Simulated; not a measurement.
BeGe at 12 levels of theory: results, times and hardware

BeGe has 2 atoms, and is taken here with a charge of +1 and with spin multiplicity 4, which need not be its ground state. A run at the full CI/cc-pVDZ level (41 basis functions) finished in 7.0 s, on 1 thread of an Intel Xeon Platinum 8581C (Emerald Rapids).

Neighbour distances: Be–Ge 2.17 Å. Single points, run with an electronic-structure code. Settings: cc-pVDZ (41 functions). Hardware for each run: 1 thread of an Intel Xeon Platinum 8581C (Emerald Rapids).

Method    Energy (hartree)  Correlation energy (hartree)  Wall time  Notes
LDA       −2087.91204       –                             0.72 s     unrestricted
PBE       −2090.94836       –                             1.2 s      unrestricted
r²SCAN    −2091.27424       –                             2.6 s      unrestricted
HF        −2089.60622       –                             1.1 s      unrestricted
B3LYP     −2091.33817       –                             2.0 s      unrestricted
HSE06     −2091.00403       –                             2.2 s      unrestricted
PBE0      −2091.00397       –                             1.2 s      unrestricted
B2PLYP    −2090.85530       –                             1.9 s      15 frozen orbitals; unrestricted
RPA@PBE   −2089.73606       −0.14940                      2.5 s      15 frozen orbitals; unrestricted
CCSD(T)   −2089.68789       −0.08167                      2.7 s      15 frozen orbitals; unrestricted
CCSDT(Q)  −2089.68925       −0.08303                      4.8 s      15 frozen orbitals; unrestricted
full CI   −2089.68884       –                             7.0 s      15 frozen orbitals; restricted open-shell

No ratio to PBE is drawn for the higher levels, because of different settings or searches for a lower state. CCSDT(Q) lies 1.36 millihartree below CCSD(T).

The full CI run was launched with:
    dft run in.yaml --threads 1 --pin off --events-out ev --progress --plain --max-ram 2393MiB

Times are wall-clock times, each measured once on a host shared with other jobs, which makes it rough. The program was a development build of December 2026, and later builds may differ in speed. Unless noted, its times include a search for a lower state from other starts. Results belong to these settings; their convergence is not shown here.
